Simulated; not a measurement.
# Timings for AlSi4: PBE and ωB97

AlSi4 has 5 atoms, and is taken here with a charge of +2 and with spin multiplicity 2. A run at the ωB97/STO-3G level (45 basis functions) needed 15 s, on 4 threads of an Arm Neoverse V1. Every run below took under a minute.

Neighbour distances: Si–Si 2.35 to 2.38 Å, Al–Si 2.77 Å. Single point with forces, run with an electronic-structure code. Settings: STO-3G (45 functions); unrestricted; no search from other starts. ωB97 took 15 s on 4 threads of an Arm Neoverse V1. Result: energy −1383.26366 hartree.

Another geometry was used too. No bond of normal length joins its 5 pieces, which come within 2.94 Å. The geometry need not be a minimum. Single point, run with an electronic-structure code. Settings: ANO-RCC-VTZP (170 functions); unrestricted; no search from other starts. PBE-D4 took 8.0 s on 4 threads of an Arm Neoverse V1. Result: energy −1401.79208 hartree.

The ωB97/STO-3G run was launched with `dft run in.yaml --threads 4 --pin off --events-out ev --progress --plain --max-ram 4787MiB`.

Each time is the wall time of a single run on a host shared with other jobs, which makes it rough. The times of the program are those of a development build of December 2026. Results belong to these settings; their convergence is not shown here.
